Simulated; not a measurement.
# Timings for CH2W: PBE, CCSD(T) and more

CH2W has 4 atoms, and is taken here as neutral and with spin multiplicity 3, which need not be its ground state. A run at the CCSD(T)/def2-QZVPP level (198 basis functions) needed 58 s, on one NVIDIA H100 GPU and 1 thread of an AMD EPYC 7R13 (Zen 3). Every run below took under five minutes.

Neighbour distances: W–C 1.84 Å, C–H 1.09 Å. Single points, run with an electronic-structure code. Settings: core potential.

| Method | Basis | Energy (hartree) | Correlation energy (hartree) | Dipole (D) | Wall time | Hardware | Notes |
| --- | --- | --- | --- | --- | --- | --- | --- |
| PBE | def2-SVP (56 functions) | −106.17304 | – | – | 35 s | 1 thread, Arm Neoverse V1 | unrestricted |
| revPBE | def2-SVP (56 functions) | −106.25773 | – | – | 39 s | 1 thread, Arm Neoverse V1 | unrestricted |
| r²SCAN | def2-SVP (56 functions) | −106.20019 | – | 1.32 | 58 s | 1 thread, Arm Neoverse V1 | unrestricted; also forces |
| HF | def2-SVP (56 functions) | −105.24676 | – | – | 8.0 s | 1 thread, Arm Neoverse V1 | unrestricted |
| B3LYP | def2-SVP (56 functions) | −106.21386 | – | – | 24 s | 1 thread, Arm Neoverse V1 | unrestricted |
| CAM-B3LYP | def2-SVP (56 functions) | −106.10110 | – | – | 24 s | 1 thread, Arm Neoverse V1 | unrestricted |
| PBE0 | def2-SVP (56 functions) | −106.12522 | – | 1.35 | 25 s | 1 thread, Arm Neoverse V1 | unrestricted; also forces |
| B2PLYP | def2-SVP (56 functions) | −105.92941 | – | – | 35 s | 1 thread, Arm Neoverse V1 | 5 frozen orbitals; unrestricted |
| MP2 | def2-SVP (56 functions) | −105.48186 | −0.23510 | – | 8.0 s | 1 thread, Arm Neoverse V1 | 5 frozen orbitals; unrestricted; also forces |
| RPA@PBE | def2-SVP (56 functions) | −105.66222 | −0.45131 | – | 38 s | 1 thread, Arm Neoverse V1 | 5 frozen orbitals; unrestricted |
| SC-NEVPT2(10,10) | def2-SVP (56 functions) | −105.48858 | – | – | 65 s | 1 thread, Arm Neoverse V1 | frozen core; restricted open-shell |
| CCSD(T) | def2-TZVPP (115 functions) | −105.65578 | −0.35091 | – | 47 s | 1 × NVIDIA H100 + 1 thread, AMD EPYC 7R13 (Zen 3) | 5 frozen orbitals; unrestricted |
| CCSD(T) | def2-QZVPP (198 functions) | −105.67506 | −0.36670 | – | 58 s | 1 × NVIDIA H100 + 1 thread, AMD EPYC 7R13 (Zen 3) | 5 frozen orbitals; unrestricted |

No ratio to PBE/def2-SVP is drawn for the higher levels, because of different hardware or settings or searches for a lower state. ⟨S²⟩ of the unrestricted determinant reaches 3.17, against 2.00 for a pure spin state. The T1 diagnostic reaches 0.065, so coupled cluster is less dependable here than usual. A busy host probably lengthened the run of HF/def2-SVP.

The CCSD(T)/def2-QZVPP run was launched with `dft run in.yaml --threads 1 --pin off --events-out ev --progress --plain --max-ram 16896MiB --backend cuda --devices 0, --max-vram 18GiB`.

Each time is the wall time of a single run on a host shared with other jobs, which makes it rough. Other jobs may have used the GPU too. The times of the program are those of a development build of December 2026. Unless noted, its times include a search for a lower state from other starts. The results hold for the settings shown, and need not be converged.
